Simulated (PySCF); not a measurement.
The cost of calculations on C7H6O3

C7H6O3 (SMILES CC(=O)c1cccc(=O)o1) has 16 atoms, and is taken here as neutral and with spin multiplicity 1. An NMR calculation at the PBE0/pcSseg-1 level (200 basis functions) finished in 42 s in PySCF, on 1 thread of an Intel Xeon Platinum 8259CL (Cascade Lake).

Neighbour distances: C–O 1.20 to 1.38 Å, C–C 1.35 to 1.50 Å, C–H 1.08 to 1.09 Å. NMR calculation, computed with PySCF 2.14.0 (with in-house routines). Settings: pcSseg-1 (200 functions); density fitting; continuum solvent, water. PBE0 took 42 s on 1 thread of an Intel Xeon Platinum 8259CL (Cascade Lake). Result: mean C shielding 50.1 ppm, mean H shielding 26.46 ppm, HOMO–LUMO gap 4.66 eV.

The geometry is the same as above. Single point, run with PySCF 2.14.0 (with in-house routines). Settings: pcseg-1 (170 functions); density fitting; continuum solvent, water. OLYP took 17 s on 1 thread of an Intel Xeon Platinum 8259CL (Cascade Lake). Result: energy −495.77871 hartree, HOMO–LUMO gap 2.87 eV, dipole 2.86 D.

Each time is the wall time of a single run on a shared host, where other jobs can slow it. The results hold for the settings shown, and need not be converged.
